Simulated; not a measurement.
# Timings for Si11H18: PBE, CCSD(T) and more

Si11H18 has 29 atoms, and is taken here as neutral and with spin multiplicity 1. A run at the CCSD(T)/def2-SVP level (288 basis functions) needed 5.5 s, on one NVIDIA H100 GPU and 2 threads of an AMD EPYC 7R13 (Zen 3), building on an earlier run.

Neighbour distances: Si–Si 2.35 to 2.37 Å, Si–H 1.51 Å. Single points, run with an electronic-structure code. Settings: no search from other starts. Hardware for each run: one NVIDIA H100 GPU and 2 threads of an AMD EPYC 7R13 (Zen 3).

| Method | Basis | Energy (hartree) | Correlation energy (hartree) | HOMO–LUMO gap (eV) | Dipole (D) | Wall time | Notes |
| --- | --- | --- | --- | --- | --- | --- | --- |
| BLYP-D4 | def2-TZVP (515 functions) | −3195.42045 | – | 4.28 | – | 2.8 s | density fitting; started from an earlier run |
| PBE-D4 | def2-TZVP (515 functions) | −3193.80874 | – | 4.23 | – | 2.7 s | density fitting; started from an earlier run |
| r²SCAN-D4 | def2-TZVP (515 functions) | −3195.14275 | – | 4.54 | – | 3.4 s | density fitting; started from an earlier run |
| HF | STO-3G (117 functions) | −3152.34026 | – | 15.95 | – | 2.3 s |  |
| PBE0-D4 | def2-TZVP (515 functions) | −3194.13067 | – | 5.90 | 0.08 | 4.7 s | density fitting; started from an earlier run; also forces |
| r²SCANh-D4 | def2-TZVP (515 functions) | −3195.12761 | – | 5.14 | – | 4.0 s | density fitting; started from an earlier run |
| MP2 | def2-TZVP (515 functions) | −3190.15559 | −1.27545 | – | – | 4.8 s | 55 frozen orbitals; started from an earlier run |
| RPA@PBE | def2-TZVP (515 functions) | −3191.17471 | −2.47784 | – | – | 7.5 s | 55 frozen orbitals; started from an earlier run |
| CCSD(T) | def2-SVP (288 functions) | −3189.08447 | −1.30976 | – | – | 5.5 s | 55 frozen orbitals; started from an earlier run |

No ratio to PBE-D4/def2-TZVP is drawn for the higher levels, because of different settings or a start from an earlier run.

The CCSD(T)/def2-SVP run was launched with `dft run in.yaml --threads 2 --pin off --events-out ev --progress --plain --max-ram 22528MiB --backend cuda --devices 0, --max-vram 18GiB`.

Times are wall-clock times, each measured once on a host shared with other jobs, which makes it rough. Other jobs may have used the GPU too. The times of the program are those of a development build of December 2026. The results hold for the settings shown, and need not be converged.
